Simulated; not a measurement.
# The cost of calculations on Ga5P4H16

Ga5P4H16 has 25 atoms, and is taken here with a charge of −1 and with spin multiplicity 3, which need not be its ground state. A run at the PBE0-D4/def2-TZVP level (484 basis functions) needed 23 s, on one NVIDIA H100 GPU and 2 threads of an AMD EPYC 7R13 (Zen 3). Every run below took under a minute.

Neighbour distances: Ga–P 2.39 to 2.44 Å, Ga–H 1.59 Å, P–H 1.43 to 1.44 Å. Single points, run with an electronic-structure code. Settings: def2-TZVP (484 functions); unrestricted; no search from other starts; density fitting. Hardware for each run: one NVIDIA H100 GPU and 2 threads of an AMD EPYC 7R13 (Zen 3).
- PBE-D4 (started from an earlier run): 16 s; energy −10997.32312 hartree
- PBE0-D4: 23 s; energy −10997.63578 hartree

No cost ratio is given, since the runs differ in settings. The highest filled level lies above zero in at least one run, where the extra charge is then held only by the finite basis.

The PBE0-D4 run was launched with `dft run in.yaml --threads 2 --pin off --events-out ev --progress --plain --max-ram 32768MiB --backend cuda --devices 0, --max-vram 18GiB`.

Each time is the wall time of a single run on a shared host, where other jobs can slow it. Other jobs may have used the GPU too. The times of the program are those of a development build of December 2026. The results hold for the settings shown, and need not be converged.
